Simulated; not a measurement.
# How long does r²SCAN take for Fe2Al?

The system is a crystal of composition Fe2Al. A run at the r²SCAN level (3 atoms, 16×16×16 k mesh) finished in 3.3 min, on 1 thread of an Intel Xeon Platinum 8375C (Ice Lake).

Cell: 3 atoms, space group I4/mmm, edges of 4.669 Å, angles of 142.9°, 142.9° and 53.4°, 12.25 Å³ per atom. Single points with forces, stress and populations, computed with an electronic-structure code. Settings: a 16×16×16 k mesh; spin-polarised. Each one ran with 1 thread of an Intel Xeon Platinum 8375C (Ice Lake).

| Method | Basis | Gap (eV) | Pressure (GPa) | Largest force (eV/Å) | Net moment (μB) | Wall time | Notes |
| --- | --- | --- | --- | --- | --- | --- | --- |
| PBE | PAW, 420 eV | none | 0.0 | 0.001 | 4.12 | 2.7 min | started from an earlier run; also bands on a path, DOS, Bader charges and fields on a grid |
| r²SCAN | PAW, 500 eV | none | 1.8 | 0.009 | 4.83 | 3.3 min |  |

No cost ratio is given, since the runs differ in settings.

The r²SCAN run was launched with `dft run input.yaml --threads 1 --pin off --max-ram 2560MiB --backend cpu --events-out ev --progress --plain --runs-dir out`.

Each time is the wall time of a single run on a host shared with other jobs, which makes it rough. The times of the program are those of a development build of December 2026. With spin, its times can include a search for a lower state. Some runs may not have reached the lowest state. The results hold for the settings shown, and need not be converged.
